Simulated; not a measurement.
# Timings for SnSiH4Cl2: r²SCAN, CCSD(T) and more

SnSiH4Cl2 (SMILES Cl[SiH](Cl)[SnH3]) has 8 atoms, and is taken here as neutral and with spin multiplicity 1. A run at the CCSD(T)/def2-SVP level (100 basis functions) finished in 27 s, on 1 thread of an AMD EPYC (Zen 3). Every run below took under a minute.

Neighbour distances: Sn–Si 2.57 Å, Si–Cl 2.08 Å, Sn–H 1.71 Å, Si–H 1.49 Å. Single points, run with an electronic-structure code. Settings: core potential. Each run used 1 thread of an AMD EPYC (Zen 3).
- PBE0 (def2-TZVPD, 227 functions; also forces): 38 s; energy −1426.30201 hartree, HOMO–LUMO gap 7.15 eV, dipole 1.57 D
- MP2 (def2-TZVPP, 232 functions; 19 frozen orbitals): 24 s; energy −1424.56979 hartree, correlation energy −0.83209 hartree
- CCSD(T) (def2-SVP, 100 functions; 19 frozen orbitals): 27 s; energy −1423.85066 hartree, correlation energy −0.54568 hartree

No ratio to PBE0/def2-TZVPD is drawn for MP2/def2-TZVPP or CCSD(T)/def2-SVP, since the runs differ in settings.

Another geometry was used too. Neighbour distances: Sn–Si 2.52 Å, Si–Cl 2.00 Å, Sn–H 1.66 Å, Si–H 1.45 Å. Single point, computed with an electronic-structure code. Settings: def2-SVP (100 functions); no search from other starts; core potential. r²SCAN-D4 took 7.5 s on 1 thread of an AMD EPYC (Zen 3). Result: energy −1426.27841 hartree, HOMO–LUMO gap 6.36 eV.

The CCSD(T)/def2-SVP run was launched with `dft run input.yaml --threads 1 --pin off --max-ram 2610MiB --events-out events.jsonl --progress --plain --runs-dir runs`.

Times are wall-clock times, each measured once on a shared host, where other jobs can slow it. The program was a development build of December 2026, and later builds may differ in speed. Unless noted, its times include a search for a lower state from other starts. The results hold for the settings shown, and need not be converged.
